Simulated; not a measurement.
Timings for C5H9N: r²SCAN, CCSD(T) and more

C5H9N (SMILES C=CC1(N)CC1) has 15 atoms, and is taken here as neutral and with spin multiplicity 1. A run at the CCSD(T)/def2-SVP level (129 basis functions) needed 38 s, on 2 threads of an Intel Xeon at 2.5 GHz (Skylake/Cascade Lake). Every run below took under a minute.

Neighbour distances: C–N 1.44 Å, C–C 1.35 to 1.54 Å, N–H 1.03 Å, C–H 1.10 Å. Single points, computed with an electronic-structure code. Each run used 2 threads of an Intel Xeon at 2.5 GHz (Skylake/Cascade Lake).

Method   Basis                       Energy (hartree)  Correlation energy (hartree)  Wall time  Notes
MP2      def2-TZVPP (312 functions)  −250.10169        −1.04584                      24 s       6 frozen orbitals
CCSD(T)  def2-SVP (129 functions)    −249.73109        −0.94918                      38 s       6 frozen orbitals

No ratio is drawn from the two times, since the runs differ in settings.

Another geometry was used too. Neighbour distances: C–N 1.44 Å, C–C 1.32 to 1.52 Å, N–H 1.01 Å, C–H 1.08 Å. Single point, run with an electronic-structure code. Settings: def2-SVP (129 functions); no search from other starts. r²SCAN-D4 took 3.9 s on 2 threads of an Intel Xeon at 2.5 GHz (Skylake/Cascade Lake). Result: energy −250.30306 hartree, HOMO–LUMO gap 5.04 eV.

The CCSD(T)/def2-SVP run was launched with:
    dft run input.yaml --threads 2 --pin off --max-ram 5220MiB --events-out events.jsonl --progress --plain --runs-dir runs

Each time is the wall time of a single run on a shared host, where other jobs can slow it. The program was a development build of December 2026, and later builds may differ in speed. Unless noted, its times include a search for a lower state from other starts. The results hold for the settings shown, and need not be converged.
